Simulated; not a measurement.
# The cost of calculations on B9N10O

The system is a slab of composition B9N10O. A relaxation of the atoms at the r²SCAN level (20 atoms, 2×2×1 k mesh) needed 8.3 min, on 4 threads of an Intel Xeon Platinum 8488C (Sapphire Rapids).

Starting cell: 20 atoms, edges of 7.530, 7.530 and 13.000 Å, angles of 90°, 90° and 120°. Relaxation of the atoms, run with an electronic-structure code. Settings: plane waves to 500 eV with PAW; a 2×2×1 k mesh; spin-polarised. r²SCAN took 8.3 min on 4 threads of an Intel Xeon Platinum 8488C (Sapphire Rapids). Result: gap 1.45 eV, net moment 1.00 μB.

Starting cell: 20 atoms, edges of 7.530, 7.530 and 13.000 Å, angles of 90°, 90° and 120°. Its atoms' positions may differ from those above. Relaxation of the atoms, computed with an electronic-structure code. Settings: plane waves to 420 eV with PAW; a 2×2×1 k mesh; spin-polarised. PBEsol took 4.5 min on 2 threads of an AMD EPYC 7B13 (Zen 3). Result: gap 0.13 eV, net moment 1.00 μB.

The r²SCAN run was launched with `dft run input.yaml --threads 4 --pin off --max-ram 10240MiB --backend cpu --events-out ev --progress --plain --runs-dir out`.

Each time is the wall time of a single run on a host shared with other jobs, which makes it rough. The times of the program are those of a development build of December 2026. Gaps lie between the cell's highest filled and lowest empty level on the k mesh. The results hold for the settings shown, and need not be converged.
